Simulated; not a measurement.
# Timings for Al2HO2F: HF and r²SCAN

Al2HO2F (SMILES [O-][Al+][O][AlH][F]) has 6 atoms, and is taken here as neutral and with spin multiplicity 1. A run at the r²SCAN-D4/def2-SVP level (83 basis functions) took 1.2 s, on 1 thread of an Intel Xeon 6975P-C (Granite Rapids).

Neighbour distances: Al–F 1.64 Å, Al–O 1.57 to 1.69 Å, Al–H 1.50 Å. Single points, computed with an electronic-structure code. Each one ran with 1 thread of an Intel Xeon 6975P-C (Granite Rapids).

| Method | Basis | Energy (hartree) | HOMO–LUMO gap (eV) | Wall time | Notes |
| --- | --- | --- | --- | --- | --- |
| r²SCAN-D4 | def2-SVP (83 functions) | −735.39504 | 3.69 | 1.2 s | no search from other starts |
| HF | STO-3G (34 functions) | −724.36709 | – | 0.14 s |  |

No ratio is drawn from the two times, since the runs differ in settings.

The r²SCAN-D4/def2-SVP run was launched with `dft run input.yaml --threads 1 --pin off --max-ram 2610MiB --events-out events.jsonl --progress --plain --runs-dir runs`.

Each time is the wall time of a single run on a host shared with other jobs, which makes it rough. The times of the program are those of a development build of December 2026. Unless noted, its times include a search for a lower state from other starts. Results belong to these settings; their convergence is not shown here.
